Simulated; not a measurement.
# Cu3SbSe4 at 5 levels of theory: results, times and hardware

The system is a crystal of composition Cu3SbSe4. A run at the HSE06 level (8 atoms, 4×4×4 k mesh) needed 2.8 min, on one NVIDIA H100 GPU and 2 threads of an AMD EPYC 7R13 (Zen 3).

Cell: 8 atoms, space group I-42m, edges of 6.923 Å, angles of 131.7°, 131.7° and 70.7°, 22.63 Å³ per atom. Single points with forces and stress, run with an electronic-structure code. Settings: no spin polarisation.
- PBE (plane waves to 420 eV with PAW; 6×6×6 mesh; also bands on a path): 37 s on 2 threads of an AMD EPYC 7R13 (Zen 3); no gap, pressure 2.2 GPa, largest force 0.193 eV/Å
- r²SCAN (plane waves to 500 eV with PAW; 6×6×6 mesh; also bands on a path): 39 s on 2 threads of an AMD EPYC 7R13 (Zen 3); no gap, pressure 0.0 GPa, largest force 0.001 eV/Å
- HSE06 (plane waves to 420 eV with PAW; 4×4×4 mesh; also bands on a path): 2.8 min on one NVIDIA H100 GPU and 2 threads of an AMD EPYC 7R13 (Zen 3); no gap, pressure 0.2 GPa, largest force 0.526 eV/Å
- PBE0 (plane waves to 420 eV with PAW; 4×4×4 mesh): 3.4 min on 4 threads of an Intel Xeon 6975P-C (Granite Rapids); gap 0.54 eV, pressure −0.1 GPa, largest force 0.681 eV/Å

No ratio to PBE is drawn for r²SCAN, HSE06 or PBE0, since the runs differ in hardware or settings.

Starting cell: 8 atoms, space group I-42m, edges of 6.991 Å, angles of 131.6°, 131.6° and 70.9°, 23.41 Å³ per atom. Relaxations of cell and atoms, run with an electronic-structure code. Settings: a 6×6×6 k mesh; no spin polarisation. Hardware for each run: 4 threads of an Intel Xeon 6975P-C (Granite Rapids).
- PBEsol (plane waves to 420 eV with PAW): 25 s; relaxed volume 22.14 Å³/atom, no gap
- r²SCAN (plane waves to 500 eV with PAW; also fields on a grid): 57 s; relaxed volume 22.63 Å³/atom, no gap

No ratio is drawn from the two times, since the runs differ in settings.

The r²SCAN (relaxation) run was launched with `dft run input.yaml --threads 4 --pin off --max-ram 7372MiB --backend cpu --events-out ev --progress --plain --runs-dir out`.

Each time is the wall time of a single run on a shared host, where other jobs can slow it. Other jobs may have used the GPU too. The program was a development build of December 2026, and later builds may differ in speed. Gaps are read on the k mesh, which can miss the band edges. The results hold for the settings shown, and need not be converged.
